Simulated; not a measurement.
# How long does r²SCAN take for Al2H2O2F4?

Al2H2O2F4 (SMILES [OH2+][Al-]([F])([F])[O+]=[Al-]([F])[F]) has 10 atoms, and is taken here as neutral and with spin multiplicity 1. A run at the r²SCAN-D4/def2-SVP level (130 basis functions) took 2.5 s, on 2 threads of an Intel Xeon Platinum 8259CL (Cascade Lake).

Neighbour distances: Al–F 1.63 to 1.66 Å, Al–O 1.64 to 1.89 Å, O–H 0.96 to 0.97 Å. Single points, computed with an electronic-structure code. Each one ran with 2 threads of an Intel Xeon Platinum 8259CL (Cascade Lake).

| Method | Basis | Energy (hartree) | HOMO–LUMO gap (eV) | Wall time | Notes |
| --- | --- | --- | --- | --- | --- |
| r²SCAN-D4 | def2-SVP (130 functions) | −1035.47253 | 6.66 | 2.5 s | no search from other starts |
| HF | STO-3G (50 functions) | −1019.31351 | – | 0.46 s |  |

No ratio is drawn from the two times, since the runs differ in settings.

The r²SCAN-D4/def2-SVP run was launched with `dft run input.yaml --threads 2 --pin off --max-ram 6090MiB --events-out events.jsonl --progress --plain --runs-dir runs`.

Each time is the wall time of a single run on a host shared with other jobs, which makes it rough. The times of the program are those of a development build of December 2026. Unless noted, its times include a search for a lower state from other starts. The results hold for the settings shown, and need not be converged.
